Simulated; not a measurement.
# The cost of calculations on BSiN2H5

BSiN2H5 (SMILES [BH2-]=[NH+][Si-]=[NH2+]) has 9 atoms, and is taken here as neutral and with spin multiplicity 1. A run at the r²SCAN-D4/def2-SVP level (85 basis functions) needed 1.1 s, on 2 threads of an AMD EPYC 7B13 (Zen 3). Every run below took under ten seconds.

Neighbour distances: Si–N 1.72 to 1.76 Å, B–N 1.39 Å, N–H 1.01 to 1.02 Å, B–H 1.17 to 1.18 Å. Single points, computed with an electronic-structure code. Each one ran with 2 threads of an AMD EPYC 7B13 (Zen 3).

| Method | Basis | Energy (hartree) | Wall time | Notes |
| --- | --- | --- | --- | --- |
| r²SCAN-D4 | def2-SVP (85 functions) | −426.60004 | 1.1 s | no search from other starts |
| HF | STO-3G (29 functions) | −420.42608 | 0.12 s |  |

No cost ratio is given, since the runs differ in settings.

The r²SCAN-D4/def2-SVP run was launched with `dft run input.yaml --threads 2 --pin off --max-ram 4350MiB --events-out events.jsonl --progress --plain --runs-dir runs`.

Each time is the wall time of a single run on a shared host, where other jobs can slow it. The times of the program are those of a development build of December 2026. Unless noted, its times include a search for a lower state from other starts. The results hold for the settings shown, and need not be converged.
